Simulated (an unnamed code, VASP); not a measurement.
# What PBE and HSE06 cost for Li3AlH6

The system is a crystal of composition Li3AlH6. A run at the HSE06 level (20 atoms, 4×4×4 k mesh) needed 63 s in the unnamed code, on one NVIDIA H100 GPU and 2 threads of an AMD EPYC 7R13 (Zen 3).

Cell: 20 atoms, space group R-3, edges of 5.576 Å, angles of 91.4°, 8.66 Å³ per atom. Single points with forces, stress and bands on a path, computed with the unnamed code. Settings: no spin polarisation. Each run used one NVIDIA H100 GPU and 2 threads of an AMD EPYC 7R13 (Zen 3).
- PBE (plane waves to 420 eV with PAW; 6×6×6 mesh): 14 s; gap 3.67 eV, pressure 0.8 GPa, largest force 0.098 eV/Å
- r²SCAN (plane waves to 500 eV with PAW; 6×6×6 mesh; also fields on a grid): 16 s; gap 4.23 eV, pressure 0.0 GPa, largest force 0.001 eV/Å
- HSE06 (plane waves to 420 eV with PAW; 4×4×4 mesh): 63 s; gap 4.72 eV, pressure −0.1 GPa, largest force 0.033 eV/Å
- PBE0 (plane waves to 420 eV with PAW; 4×4×4 mesh): 58 s; gap 5.44 eV, pressure 0.0 GPa, largest force 0.034 eV/Å

No ratio to PBE is drawn for r²SCAN, HSE06 or PBE0, since the runs differ in settings.

Starting cell: 20 atoms, space group R-3, edges of 5.636 Å, angles of 91.4°, 8.94 Å³ per atom. Relaxations of cell and atoms, computed with VASP 6.6.1. Settings: a 6×6×6 k mesh; no spin polarisation.
- PBEsol (plane waves to 600 eV with PAW (Al, H, Li_sv)): relaxed volume 8.53 Å³/atom, gap 3.41 eV
- r²SCAN (plane waves to 830 eV with PAW (Al, H, Li_sv)): relaxed volume 8.61 Å³/atom, gap 4.23 eV

Each step of the r²SCAN (VASP) run was launched with `mpirun -np 1 vasp_std > vasp.out`.

Times are wall-clock times, each measured once on a host shared with other jobs, which makes it rough. Other jobs may have used the GPU too. The times of the unnamed code are those of a development build of December 2026. Gaps are read on the k mesh, which can miss the band edges. Results belong to these settings; their convergence is not shown here.
